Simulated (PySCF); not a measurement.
# The cost of calculations on C8H8N2Se

C8H8N2Se (SMILES c1cc[se]c1.c1cnccn1) has 19 atoms, and is taken here as neutral and with spin multiplicity 1. An NMR calculation at the PBE0/pcSseg-1 level (251 basis functions) finished in 2.2 min in PySCF, on 1 thread of an Arm Neoverse N1. Every run below took under five minutes.

Neighbour distances: C–Se 1.85 Å, C–N 1.32 Å, C–C 1.36 to 1.42 Å, C–H 1.08 Å. No bond of normal length joins C4H4Se and C4H4N2, which come within 3.26 Å. NMR calculations, run with PySCF 2.14.0 (with in-house routines). Settings: density fitting. Each run used 1 thread of an Arm Neoverse N1.
- LDA (cc-pVDZ, 207 functions; continuum solvent, dimethylsulfoxide; also field gradients and a triplet excitation): 69 s; mean C shielding 56.3 ppm, mean H shielding 23.51 ppm, HOMO–LUMO gap 3.19 eV
- CAM-B3LYP (pcSseg-0, 131 functions): 65 s; mean C shielding 40.0 ppm, mean H shielding 25.63 ppm, HOMO–LUMO gap 8.08 eV
- PBE0 (pcSseg-1, 251 functions; also field gradients): 2.2 min; mean C shielding 41.3 ppm, mean H shielding 24.09 ppm, HOMO–LUMO gap 5.57 eV

No ratio to LDA/cc-pVDZ is drawn for CAM-B3LYP/pcSseg-0 or PBE0/pcSseg-1, since the runs differ in settings.

Times are wall-clock times, each measured once on a shared host, where other jobs can slow it. Results belong to these settings; their convergence is not shown here.
